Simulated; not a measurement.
# What HF and r²SCAN cost for CH9N2Si

CH9N2Si (SMILES NC[SiH2][NH3+]) has 13 atoms, and is taken here with a charge of +1 and with spin multiplicity 1. A run at the r²SCAN-D4/def2-SVP level (105 basis functions) took 1.2 s, on 2 threads of an Intel Xeon Platinum 8488C (Sapphire Rapids). Every run below took under ten seconds.

Neighbour distances include: Si–N 1.88 Å, Si–C 1.93 Å, C–N 1.48 Å, Si–H 1.45 to 1.46 Å. Single points, computed with an electronic-structure code. Each one ran with 2 threads of an Intel Xeon Platinum 8488C (Sapphire Rapids).

| Method | Basis | Energy (hartree) | HOMO–LUMO gap (eV) | Wall time | Notes |
| --- | --- | --- | --- | --- | --- |
| r²SCAN-D4 | def2-SVP (105 functions) | −441.98030 | 6.16 | 1.2 s | no search from other starts |
| HF | STO-3G (33 functions) | −435.63064 | – | 0.18 s |  |

No ratio is drawn from the two times, since the runs differ in settings.

The r²SCAN-D4/def2-SVP run was launched with `dft run input.yaml --threads 2 --pin off --max-ram 4350MiB --events-out events.jsonl --progress --plain --runs-dir runs`.

Each time is the wall time of a single run on a host shared with other jobs, which makes it rough. The program was a development build of December 2026, and later builds may differ in speed. Unless noted, its times include a search for a lower state from other starts. Results belong to these settings; their convergence is not shown here.
